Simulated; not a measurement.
# Timings for Au2Br: PBE, CCSD(T) and more

Au2Br has 3 atoms, and is taken here as neutral and with spin multiplicity 2. A run at the CCSD(T)/def2-SVP level (96 basis functions) took 20 s, on 4 threads of an Arm Neoverse V2, building on an earlier run. Every run below took under a minute.

Neighbour distances: Au–Br 2.46 Å. Single points, run with an electronic-structure code. Settings: unrestricted; no search from other starts; core potential; started from an earlier run. Hardware for each run: 4 threads of an Arm Neoverse V2.

| Method | Basis | Energy (hartree) | Correlation energy (hartree) | Dipole (D) | Wall time | Notes |
| --- | --- | --- | --- | --- | --- | --- |
| BLYP-D4 | def2-TZVP (128 functions) | −2845.65311 | – | – | 2.6 s |  |
| PBE-D4 | def2-TZVP (128 functions) | −2845.34766 | – | 0.82 | 2.4 s | also forces |
| r²SCAN-D4 | def2-TZVP (128 functions) | −2845.74142 | – | – | 5.5 s |  |
| HSE06-D4 | def2-TZVP (128 functions) | −2845.34030 | – | – | 3.6 s |  |
| PBE0-D4 | def2-TZVP (128 functions) | −2845.33552 | – | – | 3.9 s |  |
| CCSD(T) | def2-SVP (96 functions) | −2842.59157 | −0.90425 | – | 20 s | 9 frozen orbitals |

No ratio to PBE-D4/def2-TZVP is drawn for the higher levels, since the runs differ in settings.

The CCSD(T)/def2-SVP run was launched with `dft run in.yaml --threads 4 --pin off --events-out ev --progress --plain --max-ram 3916MiB`.

Each time is the wall time of a single run on a shared host, where other jobs can slow it. The times of the program are those of a development build of December 2026. The results hold for the settings shown, and need not be converged.
